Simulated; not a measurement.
# CH7AlSSi at 2 levels of theory: results, times and hardware

CH7AlSSi (SMILES [SiH3][S+]1[CH2][AlH2-]1) has 11 atoms, and is taken here as neutral and with spin multiplicity 1. A run at the r²SCAN-D4/def2-SVP level (103 basis functions) finished in 2.2 s, on 2 threads of an Arm Neoverse V1. Every run below took under ten seconds.

Neighbour distances include: Si–S 2.16 Å, Al–S 2.40 Å, C–S 1.90 Å, Al–C 2.00 Å. Single points, computed with an electronic-structure code. Each run used 2 threads of an Arm Neoverse V1.
- r²SCAN-D4 (def2-SVP, 103 functions; no search from other starts): 2.2 s; energy −971.99602 hartree
- HF (STO-3G, 39 functions): 0.16 s; energy −959.28394 hartree

No cost ratio is given, since the runs differ in settings.

The r²SCAN-D4/def2-SVP run was launched with `dft run input.yaml --threads 2 --pin off --max-ram 4350MiB --events-out events.jsonl --progress --plain --runs-dir runs`.

Times are wall-clock times, each measured once on a host shared with other jobs, which makes it rough. The times of the program are those of a development build of December 2026. Unless noted, its times include a search for a lower state from other starts. The results hold for the settings shown, and need not be converged.
